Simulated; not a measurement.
# How long does CCSD(T) take for Ge2ClF3?

Ge2ClF3 (SMILES [F][Ge-]1[F+][Ge-]([Cl])[F+]1) has 6 atoms, and is taken here as neutral and with spin multiplicity 1. A run at the CCSD(T)/def2-SVP level (124 basis functions) finished in 14 s, on 2 threads of an Intel Xeon 6975P-C (Granite Rapids). Every run below took under a minute.

Neighbour distances: Ge–Cl 2.21 Å, Ge–F 1.76 to 2.02 Å. Single points, computed with an electronic-structure code. Hardware for each run: 2 threads of an Intel Xeon 6975P-C (Granite Rapids).

| Method | Basis | Energy (hartree) | Correlation energy (hartree) | HOMO–LUMO gap (eV) | Dipole (D) | Wall time | Notes |
| --- | --- | --- | --- | --- | --- | --- | --- |
| PBE0 | def2-SVPD (172 functions) | −4912.09902 | – | 6.06 | 3.63 | 4.5 s | also forces |
| MP2 | def2-TZVPP (231 functions) | −4910.28470 | −1.40552 | – | – | 5.7 s | 26 frozen orbitals |
| CCSD(T) | def2-SVP (124 functions) | −4908.95860 | −1.14791 | – | – | 14 s | 26 frozen orbitals |

No ratio to PBE0/def2-SVPD is drawn for MP2/def2-TZVPP or CCSD(T)/def2-SVP, since the runs differ in settings.

The CCSD(T)/def2-SVP run was launched with `dft run input.yaml --threads 2 --pin off --max-ram 4350MiB --events-out events.jsonl --progress --plain --runs-dir runs`.

Times are wall-clock times, each measured once on a host shared with other jobs, which makes it rough. The times of the program are those of a development build of December 2026. Unless noted, its times include a search for a lower state from other starts. Results belong to these settings; their convergence is not shown here.
